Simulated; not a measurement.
# Timings for Na9: PBE, CCSD(T) and more

Na9 has 9 atoms, and is taken here with a charge of −1 and with spin multiplicity 1. A run at the CCSD(T)/def2-SVPD level (162 basis functions) needed 3.0 min, on 4 threads of an Arm Neoverse V2, building on an earlier run. Every run below took under five minutes.

Neighbour distances: Na–Na 3.27 to 3.72 Å. Single points, computed with an electronic-structure code. Settings: no search from other starts; started from an earlier run. Each one ran with 4 threads of an Arm Neoverse V2.

| Method | Basis | Energy (hartree) | Correlation energy (hartree) | HOMO–LUMO gap (eV) | Wall time | Notes |
| --- | --- | --- | --- | --- | --- | --- |
| BLYP | def2-TZVPD (315 functions) | −1460.71389 | – | 0.71 | 9.5 s |  |
| PBE | def2-TZVPD (315 functions) | −1459.69624 | – | 0.70 | 20 s | also forces |
| r²SCAN | def2-TZVPD (315 functions) | −1460.42693 | – | 0.76 | 21 s |  |
| HSE06 | def2-TZVPD (315 functions) | −1459.76998 | – | 0.85 | 20 s |  |
| PBE0 | def2-TZVPD (315 functions) | −1459.81237 | – | 1.38 | 22 s |  |
| r²SCAN0 | def2-TZVPD (315 functions) | −1460.36346 | – | 1.40 | 31 s |  |
| MP2 | def2-TZVPD (315 functions) | −1458.34904 | −1.63583 | – | 20 s | 9 frozen orbitals |
| CCSD(T) | def2-SVPD (162 functions) | −1456.38192 | −0.19709 | – | 3.0 min | 9 frozen orbitals |

No ratio to PBE/def2-TZVPD is drawn for the higher levels, since the runs differ in settings.

The CCSD(T)/def2-SVPD run was launched with `dft run in.yaml --threads 4 --pin off --events-out ev --progress --plain --max-ram 4787MiB`.

Each time is the wall time of a single run on a shared host, where other jobs can slow it. The times of the program are those of a development build of December 2026. Results belong to these settings; their convergence is not shown here.
